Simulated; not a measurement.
CKLiO2 at 3 levels of theory: results, times and hardware

CKLiO2 has 5 atoms, and is taken here as neutral and with spin multiplicity 1. A run at the CCSD(T)/def2-TZVPP level (145 basis functions) took 61 s, on 1 thread of an Arm Neoverse V1.

Neighbour distances include: K–O 2.30 Å, K–C 2.60 Å, K–Li 3.20 Å, C–O 1.22 Å. Single points, computed with an electronic-structure code. Each one ran with 1 thread of an Arm Neoverse V1.

Method     Basis                    Energy (hartree)  Wall time  Notes
r²SCAN-D4  def2-SVP (75 functions)  −795.67623        3.3 s      no search from other starts
HF         STO-3G (33 functions)    −785.50673        0.26 s

No cost ratio is given, since the runs differ in settings.

Another geometry was used too. Neighbour distances include: K–O 2.43 Å, K–C 2.71 Å, K–Li 3.81 Å, C–O 1.24 to 1.27 Å. Single point, computed with an electronic-structure code. Settings: def2-TZVPP (145 functions). CCSD(T) (8 frozen orbitals) took 61 s on 1 thread of an Arm Neoverse V1. Result: energy −795.19403 hartree, correlation energy −0.87885 hartree.

The CCSD(T)/def2-TZVPP run was launched with:
    dft run input.yaml --threads 1 --pin off --max-ram 2610MiB --events-out events.jsonl --progress --plain --runs-dir runs

Each time is the wall time of a single run on a shared host, where other jobs can slow it. The times of the program are those of a development build of December 2026. Unless noted, its times include a search for a lower state from other starts. The results hold for the settings shown, and need not be converged.
